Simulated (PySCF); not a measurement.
# C5H11NS: results and run times by method

C5H11NS (SMILES [H]N=CC(C)CSC) has 18 atoms, and is taken here as neutral and with spin multiplicity 1. A run at the PBE0/def2-SVP level (157 basis functions) finished in 16 s in PySCF, on 1 thread of an Intel Xeon Platinum 8259CL (Cascade Lake).

Neighbour distances include: C–S 1.81 to 1.82 Å, C–N 1.25 Å, C–C 1.50 to 1.53 Å, N–H 1.02 Å. NMR calculation, run with PySCF 2.14.0 (with in-house routines). Settings: pcSseg-1 (181 functions); density fitting; continuum solvent, chloroform. mPW1PW91 took 41 s on 1 thread of an Intel Xeon Platinum 8259CL (Cascade Lake). Result: mean C shielding 120.3 ppm, mean H shielding 28.49 ppm, HOMO–LUMO gap 6.41 eV.

The geometry is the same as above. Single point, computed with PySCF 2.14.0 (with in-house routines). Settings: def2-SVP (157 functions); density fitting; continuum solvent, chloroform. PBE0 took 16 s on 1 thread of an Intel Xeon Platinum 8259CL (Cascade Lake). Result: energy −649.32836 hartree, HOMO–LUMO gap 6.41 eV, dipole 2.25 D.

Each time is the wall time of a single run on a host shared with other jobs, which makes it rough. The results hold for the settings shown, and need not be converged.
